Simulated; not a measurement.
CHGaP: results and run times by method

CHGaP has 4 atoms, and is taken here as neutral and with spin multiplicity 2. A run at the CCSDT(Q)/cc-pVDZ level (64 basis functions) needed 7.7 min, on 1 thread of an Arm Neoverse V1. Every run below took under ten minutes.

Neighbour distances: Ga–P 2.29 Å, Ga–C 1.91 Å, P–H 1.38 Å. The geometry need not be a minimum. Single points, computed with an electronic-structure code. Settings: cc-pVDZ (64 functions). Each run used 1 thread of an Arm Neoverse V1.

Method         Energy (hartree)  Correlation energy (hartree)  Wall time  Notes
PBE            −2304.17594       –                             12 s       unrestricted
r²SCAN         −2304.61184       –                             41 s       unrestricted
HF             −2302.22779       –                             17 s       unrestricted
B3LYP          −2304.73841       –                             20 s       unrestricted
PBE0           −2304.23856       –                             19 s       unrestricted
ωB97M-V        −2304.52136       –                             67 s       unrestricted
B2PLYP         −2304.07485       –                             26 s       20 frozen orbitals; unrestricted
MP2            −2302.46149       −0.23369                      4.9 s      20 frozen orbitals; unrestricted; no search from other starts; also forces
RPA@PBE        −2302.65185       −0.48698                      16 s       20 frozen orbitals; unrestricted
MRCISD+Q(9,9)  −2302.52476       –                             47 s       frozen core; restricted open-shell
CCSD(T)        −2302.52066       −0.29286                      90 s       20 frozen orbitals; unrestricted
CCSDT(Q)       −2302.52807       −0.30027                      7.7 min    20 frozen orbitals; unrestricted

No ratio to PBE is drawn for the higher levels, because of different settings or searches for a lower state. ⟨S²⟩ of the unrestricted determinant reaches 1.79, against 0.75 for a pure spin state. CCSDT(Q) lies 7.41 millihartree below CCSD(T). The T1 diagnostic reaches 0.072, so coupled cluster is less dependable here than usual.

The CCSDT(Q) run was launched with:
    dft run in.yaml --threads 1 --pin off --events-out ev --progress --plain --max-ram 2393MiB

Times are wall-clock times, each measured once on a host shared with other jobs, which makes it rough. The program was a development build of December 2026, and later builds may differ in speed. Unless noted, its times include a search for a lower state from other starts. The results hold for the settings shown, and need not be converged.
